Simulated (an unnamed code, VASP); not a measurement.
# What r²SCAN cost for Y2SbN3

The system is a crystal of composition Y2SbN3. A relaxation of cell and atoms at the r²SCAN+rVV10 level (6 atoms, 8×8×4 k mesh) finished in 72 min in VASP, with 1 MPI rank on an AMD EPYC (Zen 5).

Starting cell: 6 atoms, space group P-4m2, edges of 3.325, 3.325 and 8.346 Å, angles of 90°, 15.38 Å³ per atom. Relaxation of cell and atoms, run with VASP 6.6.1. Settings: plane waves to 660 eV with PAW (N, Sb, Y_sv); an 8×8×4 k mesh; no spin polarisation. r²SCAN+rVV10 took 72 min with 1 MPI rank on an AMD EPYC (Zen 5). Result: relaxed volume 15.62 Å³/atom, no gap.

The time of r²SCAN+rVV10 includes a first relaxation with PBE, which took 21 min.

Starting cell: 12 atoms, space group P1, edges of 6.681, 3.323 and 8.412 Å, angles of 91.7°, 89.8° and 90°, 15.56 Å³ per atom. Relaxation of cell and atoms, run with the unnamed code. Settings: plane waves to 420 eV with PAW; a 4×6×2 k mesh; no spin polarisation; PBEsol. Result: relaxed volume 14.58 Å³/atom, no gap.

Each step of the r²SCAN+rVV10 run was launched with `mpirun -np 1 vasp_std > vasp.out`.

Each time is the wall time of a single run on a shared host, where other jobs can slow it. The results hold for the settings shown, and need not be converged.
